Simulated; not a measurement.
What PBE and CCSDT(Q) cost for GaSiN

GaSiN has 3 atoms, and is taken here as neutral and with spin multiplicity 1. A run at the CCSDT(Q)/cc-pVTZ level (107 basis functions) took 14 s, on one NVIDIA H100 GPU and 2 threads of an AMD EPYC 7R13 (Zen 3). Every run below took under a minute.

Neighbour distances: Ga–N 1.88 Å, Si–N 1.57 Å. Single points, computed with an electronic-structure code. Settings: cc-pVTZ (107 functions).

Method     Energy (hartree)  Correlation energy (hartree)  HOMO–LUMO gap (eV)  Dipole (D)  Wall time  Hardware                                            Notes
PBE        −2268.67322       –                             3.01                –           1.6 s      1 thread, AMD EPYC 7R13 (Zen 3)
r²SCAN     −2269.09889       –                             –                   0.78        3.8 s      1 thread, AMD EPYC 7R13 (Zen 3)                     also forces
HF         −2266.71046       –                             –                   –           8.0 s      1 thread, AMD EPYC 7R13 (Zen 3)                     unrestricted
B3LYP      −2269.24497       –                             –                   –           2.1 s      1 thread, AMD EPYC 7R13 (Zen 3)
CAM-B3LYP  −2269.27295       –                             –                   –           2.6 s      1 thread, AMD EPYC 7R13 (Zen 3)
ωB97M-V    −2269.04710       –                             8.69                1.08        8.0 s      1 thread, AMD EPYC 7R13 (Zen 3)                     also forces
B2PLYP     −2268.61061       –                             –                   –           7.0 s      1 thread, AMD EPYC 7R13 (Zen 3)                     20 frozen orbitals
RPA@PBE    −2267.24166       −0.57414                      –                   –           3.5 s      1 thread, AMD EPYC 7R13 (Zen 3)                     20 frozen orbitals
CCSD(T)    −2267.09273       −0.38227                      –                   –           18 s       1 thread, AMD EPYC 7R13 (Zen 3)                     20 frozen orbitals; also forces
BCCD(T)    −2267.09290       −0.38244                      –                   –           7.0 s      1 thread, AMD EPYC 7R13 (Zen 3)                     20 frozen orbitals
CCSDT(Q)   −2267.09498       −0.38452                      –                   –           14 s       1 × NVIDIA H100 + 2 threads, AMD EPYC 7R13 (Zen 3)  20 frozen orbitals

At the same numerical settings on the same kind of machine, B3LYP took about 1.3 times as long as PBE, and RPA@PBE about 2.2 times. No ratio to PBE is drawn for some of the others, because of different hardware or settings or possibly different loads on the hosts. CCSDT(Q) lies 2.25 millihartree below CCSD(T). A busy host probably lengthened the runs of HF, B2PLYP and BCCD(T).

The CCSDT(Q) run was launched with:
    dft run in.yaml --threads 2 --pin off --events-out ev --progress --plain --max-ram 24576MiB --backend cuda --devices 0, --max-vram 18GiB

Times are wall-clock times, each measured once on a shared host, where other jobs can slow it. Other jobs may have used the GPU too. The times of the program are those of a development build of December 2026. Unless noted, its times include a search for a lower state from other starts. Results belong to these settings; their convergence is not shown here.
